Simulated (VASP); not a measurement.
# Zn (Im-3m) in VASP: a series of runs

The runs below take Zn through phonons, elastic constants, density of states, with LDA, PBEsol, PBE.

Everything below comes from runs of VASP 6.6.1. Logs are shortened: lines on timing, memory, paths and dates and some standing lists are left out, and cuts for length are marked.

## 1. The crystal as given

It takes space group Im-3m (No. 229, cubic). Conventional cell: a = 3.138 Å, b = 3.138 Å, c = 3.138 Å, α = 90.00°, β = 90.00°, γ = 90.00°. Zn (site symmetry m-3m) is surrounded by 8 Zn at 2.72 Å.

This isn't the form of Zn at room conditions, which is hcp.

## 2. Phonons, LDA

File INCAR:

```
SYSTEM = Zn
PREC = Accurate
ENCUT = 520
EDIFF = 1E-8
ISMEAR = -1
SIGMA = 0.05
LREAL = .False.
LASPH = .True.
NELM = 100
ALGO = Normal
ISIF = 2
LWAVE = .False.
LCHARG = .False.
NBANDS = 12
IBRION = 8
NSW = 1
```

File KPOINTS:

```
Automatic mesh
0
Gamma
  9 9 9
  0 0 0
```

File POSCAR:

```
Zn
1.0
   -1.5690370000      1.5690370000      1.5690370000
    1.5690370000     -1.5690370000      1.5690370000
    1.5690370000      1.5690370000     -1.5690370000
Zn
1
Direct
    0.0000000000      0.0000000000      0.0000000000
```

Potentials or basis: VASP PAW LDA potentials, release 64 (Zn).

Run with:

```console
$ cat potpaw_LDA.64/Zn/POTCAR > POTCAR
$ mpirun -np 1 vasp_std > vasp.out
```

OUTCAR:

```text
SYSTEM = Zn
   PREC = Accurate
   ENCUT = 520
   EDIFF = 1E-8
   ISMEAR = -1
   LREAL = .False.
   LASPH = .True.
   NELM = 100
   ISIF = 2
   IBRION = 8
   NSW = 1

 ion  position               nearest neighbor table
   1  0.000  0.000  0.000-

  LATTYP: Found a body centered cubic cell.
 ALAT       =     3.1380740000

  Lattice vectors:

 A1 = (  -1.5690370000,   1.5690370000,   1.5690370000)
 A2 = (   1.5690370000,  -1.5690370000,   1.5690370000)
 A3 = (   1.5690370000,   1.5690370000,  -1.5690370000)

Analysis of symmetry for initial positions (statically):
=====================================================================
 Subroutine PRICEL returns:
 Original cell was already a primitive cell.

 Routine SETGRP: Setting up the symmetry group for a
 body centered cubic supercell.

 Subroutine GETGRP returns: Found 48 space group operations
[... 9 lines left out ...]

 Routine SETGRP: Setting up the symmetry group for a
 body centered cubic supercell.

 Subroutine GETGRP returns: Found 48 space group operations
[... 11 lines left out ...]
                                     Primitive cell

  volume of cell :      15.4511

  direct lattice vectors                    reciprocal lattice vectors
    -1.569037000  1.569037000  1.569037000     0.000000000  0.318666800  0.318666800
     1.569037000 -1.569037000  1.569037000     0.318666800  0.000000000  0.318666800
     1.569037000  1.569037000 -1.569037000     0.318666800  0.318666800  0.000000000

  length of vectors
     2.717651803  2.717651803  2.717651803     0.450662911  0.450662911  0.450662911

  position of ions in fractional coordinates (direct lattice)
     0.000000000  0.000000000  0.000000000

  ion indices of the primitive-cell ions
   primitive index   ion index
                 1           1

----------------------------------------------------------------------------------------

 KPOINTS: Automatic mesh

Automatic generation of k-mesh.
 Grid dimensions read from file:
 generate k-points for:    9    9    9

 Generating k-lattice:

  Cartesian coordinates                     Fractional coordinates (reciprocal lattice)
     0.000000000  0.035407422  0.035407422     0.111111111  0.000000000  0.000000000
     0.035407422  0.000000000  0.035407422     0.000000000  0.111111111  0.000000000
     0.035407422  0.035407422  0.000000000     0.000000000  0.000000000  0.111111111

  Length of vectors
     0.050073657  0.050073657  0.050073657

  Shift w.r.t. Gamma in fractional coordinates (k-lattice)
     0.000000000  0.000000000  0.000000000

 Subroutine IBZKPT returns following result:
 ===========================================

 Found     35 irreducible k-points:

 Following reciprocal coordinates:
            Coordinates               Weight
  0.000000  0.000000  0.000000      1.000000
  0.111111  0.000000  0.000000     12.000000
  0.222222  0.000000  0.000000     12.000000
  0.333333  0.000000  0.000000     12.000000
  0.444444  0.000000  0.000000     12.000000
  0.111111  0.111111  0.000000     24.000000
[... 16 lines left out ...]
 -0.333333  0.444444  0.111111     48.000000
 -0.444444 -0.444444  0.111111     24.000000
 [... further k-points ...]
   k-points           NKPTS =     35   k-points in BZ     NKDIM =     35   number of bands    NBANDS=     12
   number of dos      NEDOS =    301   number of ions     NIONS =      1
   total plane-waves  NPLWV =   8000
   dimension x,y,z NGX =    20 NGY =   20 NGZ =   20
   dimension x,y,z NGXF=    40 NGYF=   40 NGZF=   40
   ions per type =               1
   NGX,Y,Z   is equivalent  to a cutoff of  12.23, 12.23, 12.23 a.u.
   NGXF,Y,Z  is equivalent  to a cutoff of  24.47, 24.47, 24.47 a.u.
 SYSTEM =  Zn
[... 23 lines left out ...]
   EFERMI =   0.00;   METHOD = LEGACY
   ISMEAR =    -1;   SIGMA  =   0.05  broadening in eV -4-tet -1-fermi 0-gaus
   EFERMI_NEDOS =   21; number of points for ismear=-14 and -15
   IALGO  =     38    algorithm
   IMIX   =      4    mixing-type and parameters
     AMIX     =   0.40;   BMIX     =  1.00
     AMIX_MAG =   1.60;   BMIX_MAG =  1.00
  volume/ion in A,a.u.               =      15.45       104.27
  Fermi-wavevector in a.u.,A,eV,Ry     =   1.504811  2.843681 30.809811  2.264457
  Thomas-Fermi vector in A             =   2.615742
   LORBIT       =      0    0 simple, 1 ext, 2 COOP (PROOUT), +10 PAW based schemes
   GGA     = CA    functional components
   LHFCALC =     F    Hartree Fock is set to
   AEXX    =    0.0000 exact exchange contribution
   IVDW    =     0    specifies the selected vdW correction
   LEPSILON=     F    determine dielectric tensor
   LRPA    =     F    only Hartree local field effects (RPA)
 non-spin polarized calculation
  energy-cutoff  :      520.00
  volume of cell :       15.45
 maximum number of plane-waves:       430
   NGX = 11   NGY = 11   NGZ = 11

--------------------------------------- Ionic step        1  -------------------------------------------

 number of electron      12.0000023 magnetization

 Free energy of the ion-electron system (eV)
  ---------------------------------------------------
  ext. energy  EPLUGINS =         0.00000000
  ---------------------------------------------------
  free energy    TOTEN  =        -1.71757450 eV

  energy without entropy =       -1.71565427  energy(sigma->0) =       -1.71661438

 E-fermi :   2.8847     XC(G=0): -11.8173

 val. band max:        2.7662603748   @ k =   0.3333   0.2222   0.1111
 cond. band min:       3.0500934516   @ k =   0.4444   0.0000   0.0000
 fundamental gap:      0.2838330769
 Fermi energy:         2.8847473225

 k-point     1 :       0.0000    0.0000    0.0000
  band No.  band energies     occupation
      1      -7.4882      2.00000
      2      -4.9876      2.00000
      3      -4.9876      2.00000
      4      -4.9876      2.00000
      5      -4.4840      2.00000
      6      -4.4840      2.00000
      7      21.5729      0.00000
      8      21.5729      0.00000
      9      21.5729      0.00000
     10      23.6934      0.00000
     11      23.6934      0.00000
     12      23.6934      0.00000
[... 331 lines left out ...]
 k-point    24 :      -0.4444   -0.4444    0.1111
  band No.  band energies     occupation
      1      -5.3541      2.00000
      2      -5.0868      2.00000
      3      -4.8358      2.00000
      4      -4.5691      2.00000
      5      -4.2312      2.00000
      6       1.6953      2.00000
      7       2.4981      1.99912
      8       8.8910      0.00000
      9      15.5596      0.00000
     10      19.7657      0.00000
     11      22.8440      0.00000
     12      23.3899      0.00000

 [... further k-points ...]
[... 5 lines left out ...]
  --------------------------------------------------------------------------------------
  -------------------------------------------------------------------------------------
  Total       -0.7981954     -0.7981954     -0.7981954      0.0000000      0.0000000      0.0000000
  in kB      -82.7675777    -82.7675777    -82.7675777      0.0000000      0.0000000      0.0000000
  external PRESSURE =     -82.7675777 kB  Pullay stress =       0.0000000 kB

 VOLUME and BASIS-vectors are now :
 -----------------------------------------------------------------------------
  energy-cutoff  :      520.00
  volume of cell :       15.45
      direct lattice vectors                 reciprocal lattice vectors
    -1.569037000  1.569037000  1.569037000     0.000000000  0.318666800  0.318666800
     1.569037000 -1.569037000  1.569037000     0.318666800  0.000000000  0.318666800
     1.569037000  1.569037000 -1.569037000     0.318666800  0.318666800  0.000000000

 POSITION                                       TOTAL-FORCE (eV/Angst)
 -----------------------------------------------------------------------------------
      0.00000      0.00000      0.00000        -0.000000      0.000000     -0.000000
 -----------------------------------------------------------------------------------
    total drift:                                0.000000      0.000000      0.000000

  FREE ENERGIE OF THE ION-ELECTRON SYSTEM (eV)
  ---------------------------------------------------
  free  energy   TOTEN  =        -1.7175744976 eV

  energy  without entropy=       -1.7156542679  energy(sigma->0) =       -1.71661438

[... ionic steps 2 to 3 ...]

--------------------------------------- Ionic step        4  -------------------------------------------

 Free energy of the ion-electron system (eV)
  ---------------------------------------------------
  ---------------------------------------------------
  free energy    TOTEN  =        -0.20210891 eV

  energy without entropy =       -0.20210891

------------------------ aborting loop because EDIFF is reached ----------------------------------------

 INTERNAL STRAIN TENSOR  FOR ION    1  DIRECTION 1   (eV/Angst):
 -----------------------------------------------------------------------------
     0.00399  0.00000  0.00000
    -0.00000 -0.00507 -0.00000
    -0.00000 -0.00000 -0.00507

 INTERNAL STRAIN TENSOR FOR ION    1 for displacements in x,y,z  (eV/Angst):
          X           Y           Z          XY          YZ          ZX
  --------------------------------------------------------------------------------
  x     0.00000     0.00000     0.00000     0.00000     0.00000     0.00000
  y     0.00000     0.00000     0.00000     0.00000     0.00000     0.00000
  z     0.00000     0.00000     0.00000     0.00000     0.00000     0.00000

 SECOND DERIVATIVES (NOT SYMMETRIZED)
 ------------------------------------
               1X          1Y          1Z
  1X    -0.159835    0.000000    0.000000
  1Y     0.000000   -0.159835    0.000000
  1Z     0.000000    0.000000   -0.159835

 Eigenvectors and eigenvalues of the dynamical matrix
 ----------------------------------------------------

   1 f  =    0.772913 THz     4.856356 2PiTHz   25.781603 cm-1     3.196510 meV
             X         Y         Z           dx          dy          dz
      0.000000  0.000000  0.000000     1.000000    0.000000    0.000000

   2 f  =    0.772913 THz     4.856356 2PiTHz   25.781603 cm-1     3.196510 meV
             X         Y         Z           dx          dy          dz
      0.000000  0.000000  0.000000     0.000000    1.000000    0.000000

   3 f  =    0.772913 THz     4.856356 2PiTHz   25.781603 cm-1     3.196510 meV
             X         Y         Z           dx          dy          dz
      0.000000  0.000000  0.000000     0.000000    0.000000    1.000000

--------------------------------------------------------------------------------------------------------

 ELASTIC MODULI CONTR FROM IONIC RELAXATION (kBar)
 Direction    XX          YY          ZZ          XY          YZ          ZX
 --------------------------------------------------------------------------------
 XX           0.0000      0.0000      0.0000      0.0000      0.0000      0.0000
 YY           0.0000      0.0000      0.0000      0.0000      0.0000      0.0000
 ZZ           0.0000      0.0000      0.0000      0.0000      0.0000      0.0000
 XY           0.0000      0.0000      0.0000      0.0000      0.0000      0.0000
 YZ           0.0000      0.0000      0.0000      0.0000      0.0000      0.0000
 ZX           0.0000      0.0000      0.0000      0.0000      0.0000      0.0000
 --------------------------------------------------------------------------------
```

Run time: 17 s. Hardware: 1 thread of Intel Xeon Platinum 8259CL at 2.50GHz (Skylake/Cascade Lake), shared host; peak memory 0.14 GiB.

What came out:

```yaml
Highest_phonon_frequency_at_Γ: 26 cm⁻¹
```

Phonon frequencies in cm⁻¹ (negative: imaginary):
| q point | frequencies |
| --- | --- |
| (0.000, 0.000, 0.000) | 26 26 26 |

Caveat: the atoms weren't relaxed first, which shifts response properties.

## 3. Elastic constants, LDA

File INCAR:

```
SYSTEM = Zn
PREC = Accurate ; ENCUT = 600
EDIFF = 1E-8 ; ISMEAR = -1
SIGMA = 0.05 ; LREAL = .False.
LASPH = .True. ; NELM = 60
ALGO = Fast ; ISIF = 3
LWAVE = .False. ; LCHARG = .False.
IBRION = 6 ; NFREE = 2
POTIM = 0.015 ; NSW = 1
```

File KPOINTS:

```
regular mesh
0
Gamma
  9 9 9
  0 0 0
```

POSCAR is that of step 2.

Potentials or basis: VASP PAW LDA potentials, release 64 (Zn).

Run with:

```console
$ cat potpaw_LDA.64/Zn/POTCAR > POTCAR
$ mpirun -np 1 vasp_std > vasp.out
```

Wall time 2.4 min (1 thread of AMD EPYC 9R45 (Zen 5), shared host); peak memory 0.16 GiB.

The run converged. Its results:

| Property | Result |
| --- | --- |
| Elastic constants C11, C12, C44 | 62, 43, -26 GPa |
| Voigt bulk modulus | 49 GPa |

Elastic tensor in Voigt notation (GPa, in the Cartesian axes of the cell as first typed):
```
 62  43  43   0   0   0
 43  62  43   0   0   0
 43  43  62   0   0   0
  0   0   0 -26   0   0
  0   0   0   0 -26   0
  0   0   0   0   0 -26
```

Clamped-ion elastic tensor (GPa):
```
 62  43  43   0   0   0
 43  62  43   0   0   0
 43  43  62   0   0   0
  0   0   0 -26   0   0
  0   0   0   0 -26   0
  0   0   0   0   0 -26
```

Note on the elastic constants: the cell is under a tension of 8.3 GPa (a pressure of −8.3 GPa), the mean of the first three numbers on OUTCAR's first "in kB" line. That line isn't among those quoted here. VASP's IBRION = 6 tables leave the pressure out of the nine constants of the upper-left block (C11, C12, …, C33). This is a convention, and it matters only for a stressed cell: the moduli and the test of stability need the slopes of stress against strain, which include it. So 8.3 GPa was taken from those nine, and the others, such as C44, are unchanged. That makes C11 62 GPa in place of 71, and the Voigt bulk modulus 49 GPa in place of 57.

Caveat: the cell is under stress, which shifts elastic constants; the elastic tensor has a negative eigenvalue, so either the cell is unstable as it stands or the mesh is too thin.

[end of part 1 of 2]
